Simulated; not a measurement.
# CrF: results and run times by method

CrF has 2 atoms, and is taken here with a charge of +1 and with spin multiplicity 3, which need not be its ground state. A run at the CCSDT(Q)/def2-TZVPP level (95 basis functions) took 2.1 min, on one NVIDIA H100 GPU and 2 threads of an AMD EPYC 7R13 (Zen 3). Every run below took under five minutes.

Neighbour distances: Cr–F 1.76 Å. Single points, computed with an electronic-structure code. Settings: def2-TZVPP (95 functions).

| Method | Energy (hartree) | Correlation energy (hartree) | Wall time | Hardware | Notes |
| --- | --- | --- | --- | --- | --- |
| PBE | −1143.70326 | – | 9.0 s | 1 × NVIDIA H100 + 2 threads, AMD EPYC 7R13 (Zen 3) | unrestricted |
| r²SCAN | −1143.97014 | – | 8.0 s | 1 × NVIDIA H100 + 2 threads, AMD EPYC 7R13 (Zen 3) | unrestricted; also forces |
| HF | −1142.53072 | – | 12 s | 1 thread, AMD EPYC 7R13 (Zen 3) | unrestricted |
| B3LYP | −1144.05257 | – | 4.6 s | 1 × NVIDIA H100 + 2 threads, AMD EPYC 7R13 (Zen 3) | unrestricted |
| PBE0 | −1143.72313 | – | 4.6 s | 1 × NVIDIA H100 + 2 threads, AMD EPYC 7R13 (Zen 3) | unrestricted; also forces |
| r²SCANh | −1143.95342 | – | 4.8 s | 1 × NVIDIA H100 + 2 threads, AMD EPYC 7R13 (Zen 3) | unrestricted |
| B2PLYP | −1143.71341 | – | 9.0 s | 1 × NVIDIA H100 + 2 threads, AMD EPYC 7R13 (Zen 3) | 10 frozen orbitals; unrestricted |
| RPA@PBE | −1143.05739 | −0.60281 | 5.5 s | 1 × NVIDIA H100 + 2 threads, AMD EPYC 7R13 (Zen 3) | 10 frozen orbitals; unrestricted |
| CCSD(T) | −1142.86065 | −0.37464 | 22 s | 1 × NVIDIA H100 + 2 threads, AMD EPYC 7R13 (Zen 3) | 10 frozen orbitals; restricted open-shell; also forces |
| CCSDT(Q) | −1142.86339 | −0.37738 | 2.1 min | 1 × NVIDIA H100 + 2 threads, AMD EPYC 7R13 (Zen 3) | 10 frozen orbitals; restricted open-shell |

No ratio to PBE is drawn for the higher levels, because of different settings or searches for a lower state. ⟨S²⟩ of the unrestricted determinant reaches 3.01, against 2.00 for a pure spin state. CCSDT(Q) lies 2.74 millihartree below CCSD(T).

The CCSDT(Q) run was launched with `dft run in.yaml --threads 2 --pin off --events-out ev --progress --plain --max-ram 16896MiB --backend cuda --devices 0, --max-vram 18GiB`.

Each time is the wall time of a single run on a host shared with other jobs, which makes it rough. Other jobs may have used the GPU too. The program was a development build of December 2026, and later builds may differ in speed. Unless noted, its times include a search for a lower state from other starts. Results belong to these settings; their convergence is not shown here.
